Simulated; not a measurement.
AlSnPH6: results and run times by method

AlSnPH6 (SMILES [AlH3-][SnH+][PH2]) has 9 atoms, and is taken here as neutral and with spin multiplicity 1. A run at the r²SCAN-D4/def2-SVP level (92 basis functions) finished in 0.90 s, on 2 threads of an Intel Xeon 6975P-C (Granite Rapids).

Neighbour distances include: Sn–P 2.52 Å, Al–Sn 2.84 Å, Sn–H 1.84 Å, P–H 1.39 to 1.40 Å. Single points, computed with an electronic-structure code. Each run used 2 threads of an Intel Xeon 6975P-C (Granite Rapids).

Method     Basis                    Energy (hartree)  HOMO–LUMO gap (eV)  Wall time  Notes
r²SCAN-D4  def2-SVP (92 functions)  −801.47677        2.38                0.90 s     no search from other starts; core potential
HF         STO-3G (51 functions)    −6542.65296       –                   0.30 s

No ratio is drawn from the two times, since the runs differ in settings.

The r²SCAN-D4/def2-SVP run was launched with:
    dft run input.yaml --threads 2 --pin off --max-ram 4350MiB --events-out events.jsonl --progress --plain --runs-dir runs

Times are wall-clock times, each measured once on a shared host, where other jobs can slow it. The times of the program are those of a development build of December 2026. Unless noted, its times include a search for a lower state from other starts. The results hold for the settings shown, and need not be converged.
